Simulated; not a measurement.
# C5H12GeO3: results and run times by method

C5H12GeO3 has 21 atoms, and is taken here with a charge of +1 and with spin multiplicity 2. A run at the PBE0-D4/def2-TZVP level (368 basis functions) took 3.7 min, on 4 threads of an Arm Neoverse V1.

Neighbour distances include: Ge–O 1.76 to 1.78 Å, Ge–C 1.92 Å, C–O 1.40 to 1.41 Å, C–C 1.34 Å. Single points, run with an electronic-structure code. Settings: def2-TZVP (368 functions); unrestricted; no search from other starts. Hardware for each run: 4 threads of an Arm Neoverse V1.
- PBE-D4 (started from an earlier run): 16 s; energy −2499.48182 hartree
- revPBE-D4 (started from an earlier run): 18 s; energy −2500.04476 hartree
- PBE0-D4: 3.7 min; energy −2499.53645 hartree

No ratio to PBE-D4 is drawn for PBE0-D4, since the runs differ in settings.

The PBE0-D4 run was launched with `dft run in.yaml --threads 4 --pin off --events-out ev --progress --plain --max-ram 6963MiB`.

Times are wall-clock times, each measured once on a host shared with other jobs, which makes it rough. The times of the program are those of a development build of December 2026. The results hold for the settings shown, and need not be converged.
